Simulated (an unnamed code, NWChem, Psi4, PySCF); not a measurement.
# Timings for InH4: PBE, CCSD(T) and more

InH4 (SMILES [InH4-]) has 5 atoms, and is taken here with a charge of −1 and with spin multiplicity 1.

Neighbour distances: In–H 1.40 Å. Single points, computed with the unnamed code. Settings: STO-3G (31 functions). Each run used 1 thread of an Arm Neoverse V1.

| Method | Energy (hartree) | Correlation energy (hartree) | Wall time | Notes |
| --- | --- | --- | --- | --- |
| BLYP | −5686.88543 | – | 1.7 s |  |
| PBE | −5686.42521 | – | 1.6 s |  |
| r²SCAN | −5687.20872 | – | 3.6 s |  |
| HF | −5684.85355 | – | 0.49 s |  |
| HSE06 | −5686.75270 | – | 1.9 s |  |
| PBE0 | −5686.73529 | – | 1.6 s |  |
| ωB97M-V | −5687.11671 | – | 17 s |  |
| B2PLYP | −5686.50250 | – | 2.3 s | 18 frozen orbitals |
| MP2 | −5684.90817 | −0.05462 | 0.52 s | 18 frozen orbitals |
| RPA@PBE | −5684.96528 | −0.13304 | 2.3 s | 18 frozen orbitals |
| CCSD(T) | −5684.92959 | −0.07604 | 0.56 s | 18 frozen orbitals |
| CCSDT | −5684.92971 | −0.07616 | 0.67 s | 18 frozen orbitals |
| CCSDT(Q) | −5684.92976 | −0.07621 | 0.69 s | 18 frozen orbitals |
| CCSDTQ | −5684.92976 | −0.07621 | 6.3 s | 18 frozen orbitals |
| full CI | −5684.92976 | – | 2.1 s | 18 frozen orbitals |

At the same numerical settings on the same kind of machine, ωB97M-V took about 11 times as long as PBE, B2PLYP about 1.5 times and RPA@PBE about 1.4 times. No ratio to PBE is drawn for some of the others, because of different settings or a very short run. CCSDTQ lies 0.17 millihartree below CCSD(T).

The geometry is the same as above. Single points, run with PySCF 2.14.0. Settings: STO-3G (31 functions). Each one ran with 1 thread of an Arm Neoverse V1.

| Method | Energy (hartree) | Correlation energy (hartree) | HOMO–LUMO gap (eV) | Notes |
| --- | --- | --- | --- | --- |
| PBE | −5686.42521 | – | 9.51 |  |
| r²SCAN | −5687.20843 | – | 10.01 |  |
| B3LYP | −5687.03192 | – | 11.46 |  |
| B2PLYP | −5686.50250 | – | – | 18 frozen orbitals |
| MP2 | −5684.90817 | −0.05462 | – | 18 frozen orbitals |
| CISD | −5684.92585 | −0.07230 | – | 18 frozen orbitals |
| CCSD(T) | −5684.92959 | −0.07604 | – | 18 frozen orbitals |
| CCSDT(Q) | −5684.92976 | −0.07621 | – | 18 frozen orbitals |

The highest filled level lies above zero in at least one run, where the extra charge is then held only by the finite basis. CCSDT(Q) lies 0.17 millihartree below CCSD(T).

The geometry is the same as above. Single points, computed with Psi4 1.11. Settings: core potential.

| Method | Basis | Energy (hartree) | Correlation energy (hartree) | HOMO–LUMO gap (eV) | Hardware | Notes |
| --- | --- | --- | --- | --- | --- | --- |
| HF | def2-TZVP (74 functions) | −191.19994 | – | 8.92 | 1 thread, Intel Xeon Platinum 8275CL (Skylake/Cascade Lake) |  |
| PBE0 | def2-TZVP (74 functions) | −192.26087 | – | 5.35 | 1 thread, Intel Xeon 6975P-C (Granite Rapids) |  |
| MP2 | def2-TZVP (74 functions) | −191.57502 | −0.37509 | – | 1 thread, Intel Xeon Platinum 8275CL (Skylake/Cascade Lake) | 4 frozen orbitals |
| CISD | def2-SVPD (64 functions) | −191.48769 | −0.19590 | – | 1 thread, AMD EPYC 7B13 (Zen 3) | 4 frozen orbitals |
| CCSD(T) | def2-TZVP (74 functions) | −191.59247 | −0.39253 | – | 1 thread, Intel Xeon Platinum 8275CL (Skylake/Cascade Lake) | 4 frozen orbitals |

MP2/def2-TZVP gives 96 % of the correlation energy of CCSD(T)/def2-TZVP.

The geometry is the same as above. Single points, run with NWChem 7.3.0. Settings: core potential. Each one ran with 1 thread of an AMD EPYC 9R45 (Zen 5).

| Method | Basis | Energy (hartree) | Correlation energy (hartree) | HOMO–LUMO gap (eV) | Notes |
| --- | --- | --- | --- | --- | --- |
| PBE0 | def2-SVP (46 functions) | −192.23968 | – | 6.59 | also forces |
| MP2 | cc-pVTZ/cc-pVTZ-PP (95 functions) | −191.44211 | −0.24634 | – | 4 frozen orbitals; unrestricted |
| CCSD(T) | def2-SVP (46 functions) | −191.37939 | −0.19678 | – | 4 frozen orbitals |

No ratio to PBE0/def2-SVP is drawn for MP2/cc-pVTZ/cc-pVTZ-PP or CCSD(T)/def2-SVP, since the runs differ in settings.

The CCSD(T)/def2-TZVP run was launched with `python run.py`.

Times are wall-clock times, each measured once on a shared host, where other jobs can slow it. The times of the unnamed code are those of a development build of December 2026. Unless noted, its times include a search for a lower state from other starts. Results belong to these settings; their convergence is not shown here.
